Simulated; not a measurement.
# CLiOSb at 2 levels of theory: results, times and hardware

CLiOSb (SMILES [Li-]1[C]2=[Sb][O+]12) has 4 atoms, and is taken here as neutral and with spin multiplicity 1. A run at the r²SCAN-D4/def2-SVP level (63 basis functions) finished in 2.4 s, on 1 thread of an Arm Neoverse V1. Every run below took under ten seconds.

Neighbour distances include: Sb–O 2.41 Å, C–Sb 2.08 Å, C–O 1.33 Å, Li–O 1.76 Å. Single points, run with an electronic-structure code. Each one ran with 1 thread of an Arm Neoverse V1.

| Method | Basis | Energy (hartree) | Wall time | Notes |
| --- | --- | --- | --- | --- |
| r²SCAN-D4 | def2-SVP (63 functions) | −360.95975 | 2.4 s | no search from other starts; core potential |
| HF | STO-3G (42 functions) | −6369.86007 | 0.87 s |  |

No cost ratio is given, since the runs differ in settings.

The r²SCAN-D4/def2-SVP run was launched with `dft run input.yaml --threads 1 --pin off --max-ram 2610MiB --events-out events.jsonl --progress --plain --runs-dir runs`.

Each time is the wall time of a single run on a host shared with other jobs, which makes it rough. The times of the program are those of a development build of December 2026. Unless noted, its times include a search for a lower state from other starts. The results hold for the settings shown, and need not be converged.
